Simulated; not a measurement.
The cost of calculations on CH5AlF2Si

CH5AlF2Si (SMILES [F][Al]([F])[CH2][SiH3]) has 10 atoms, and is taken here as neutral and with spin multiplicity 3, which need not be its ground state. A run at the PBE0/def2-TZVPD level (248 basis functions) finished in 54 s, on 2 threads of an Arm Neoverse V1. Every run below took under a minute.

Neighbour distances include: Al–F 1.67 Å, Si–C 1.89 Å, Al–C 1.93 Å, Si–H 1.51 Å. Single point, computed with an electronic-structure code. Settings: def2-TZVPD (248 functions); unrestricted. PBE0 took 54 s on 2 threads of an Arm Neoverse V1. Result: energy −772.30200 hartree.

Another geometry was used too. Neighbour distances include: Al–F 1.65 Å, Si–C 1.91 Å, Al–C 1.97 Å, Si–H 1.46 to 1.47 Å. Single point, computed with an electronic-structure code. Settings: def2-SVP (103 functions); unrestricted; no search from other starts. r²SCAN-D4 took 4.5 s on 2 threads of an Arm Neoverse V1. Result: energy −772.13428 hartree.

The PBE0/def2-TZVPD run was launched with:
    dft run input.yaml --threads 2 --pin off --max-ram 4350MiB --events-out events.jsonl --progress --plain --runs-dir runs

Times are wall-clock times, each measured once on a shared host, where other jobs can slow it. The program was a development build of December 2026, and later builds may differ in speed. Unless noted, its times include a search for a lower state from other starts. Results belong to these settings; their convergence is not shown here.
